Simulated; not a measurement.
What LDA and CCSD(T) cost for GeSi2H6Cl2

GeSi2H6Cl2 (SMILES [SiH3][Ge]([SiH3])([Cl])[Cl]) has 11 atoms, and is taken here as neutral and with spin multiplicity 1. A run at the CCSD(T)/def2-TZVPP level (300 basis functions) needed 6.5 min, on 4 threads of an Arm Neoverse V2. Every run below took under ten minutes.

Neighbour distances: Ge–Cl 2.17 Å, Ge–Si 2.39 Å, Si–H 1.48 Å. Single points, computed with an electronic-structure code. Each run used 4 threads of an Arm Neoverse V2.

Method      Basis                       Energy (hartree)  Correlation energy (hartree)  HOMO–LUMO gap (eV)  Dipole (D)  Wall time  Notes
LDA         def2-TZVPP (300 functions)  −3571.63522       –                             4.55                –           1.9 s
revPBE-D4   def2-TZVPP (300 functions)  −3579.71525       –                             4.75                –           3.5 s
B97M-V      def2-TZVPP (300 functions)  −3579.36567       –                             5.29                –           17 s
r²SCAN-D4   def2-TZVPP (300 functions)  −3580.01863       –                             5.18                2.67        8.5 s      also forces
HSE06-D4    def2-TZVPP (300 functions)  −3579.30961       –                             5.91                –           7.0 s
PBE0-D4     def2-TZVPP (300 functions)  −3579.33864       –                             6.67                –           7.5 s
r²SCAN0-D4  def2-TZVPP (300 functions)  −3579.98770       –                             6.95                –           9.5 s
B2PLYP      def2-TZVPP (300 functions)  −3579.26206       –                             –                   –           8.5 s      29 frozen orbitals
MP2         def2-QZVPP (549 functions)  −3577.16128       −1.20199                      –                   –           34 s       29 frozen orbitals
RPA@PBE     def2-TZVPP (300 functions)  −3577.30708       −1.52077                      –                   –           7.0 s      29 frozen orbitals
CCSD(T)     def2-TZVPP (300 functions)  −3576.86664       −0.99227                      –                   –           6.5 min    29 frozen orbitals

On like hardware and at like settings, B2PLYP/def2-TZVPP took about 4.4 times as long as LDA/def2-TZVPP, RPA@PBE/def2-TZVPP about 3.6 times and CCSD(T)/def2-TZVPP about 200 times. No ratio to LDA/def2-TZVPP is drawn for r²SCAN-D4/def2-TZVPP or MP2/def2-QZVPP, since the runs differ in settings.

The CCSD(T)/def2-TZVPP run was launched with:
    dft run in.yaml --threads 4 --pin off --events-out ev --progress --plain --max-ram 11315MiB

Times are wall-clock times, each measured once on a shared host, where other jobs can slow it. The times of the program are those of a development build of December 2026. Unless noted, its times include a search for a lower state from other starts. The results hold for the settings shown, and need not be converged.
